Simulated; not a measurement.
# InBHOF: results and run times by method

InBHOF has 5 atoms, and is taken here with a charge of +1 and with spin multiplicity 2. A run at the CCSD(T)/def2-TZVPP level (157 basis functions) finished in 59 s, on 2 threads of an AMD EPYC 9R45 (Zen 5).

Neighbour distances: In–O 2.08 Å, B–F 1.36 Å, B–O 1.32 Å, B–H 1.20 Å. Single points, run with an electronic-structure code. Settings: unrestricted; core potential. Hardware for each run: 2 threads of an AMD EPYC 9R45 (Zen 5).

| Method | Basis | Energy (hartree) | Correlation energy (hartree) | Wall time | Notes |
| --- | --- | --- | --- | --- | --- |
| PBE-D4 | def2-TZVPP (157 functions) | −390.35346 | – | 1.5 s |  |
| r²SCAN-D4 | def2-TZVPP (157 functions) | −390.53431 | – | 2.4 s |  |
| B3LYP-D4 | def2-TZVPP (157 functions) | −390.63573 | – | 1.6 s |  |
| PBE0-D4 | def2-TZVPP (157 functions) | −390.34463 | – | 1.4 s |  |
| ωB97M-V | def2-TZVPP (157 functions) | −390.44310 | – | 4.5 s |  |
| B2PLYP | def2-TZVPP (157 functions) | −390.21931 | – | 3.9 s | 7 frozen orbitals |
| MP2 | def2-QZVPP (283 functions) | −389.76479 | −1.03600 | 18 s | 7 frozen orbitals |
| CCSD(T) | def2-TZVPP (157 functions) | −389.55498 | −0.83680 | 59 s | 7 frozen orbitals |

No ratio to PBE-D4/def2-TZVPP is drawn for the higher levels, because of different settings or searches for a lower state.

The CCSD(T)/def2-TZVPP run was launched with `dft run in.yaml --threads 2 --pin off --events-out ev --progress --plain --max-ram 4352MiB`.

Each time is the wall time of a single run on a host shared with other jobs, which makes it rough. The program was a development build of December 2026, and later builds may differ in speed. Unless noted, its times include a search for a lower state from other starts. The results hold for the settings shown, and need not be converged.
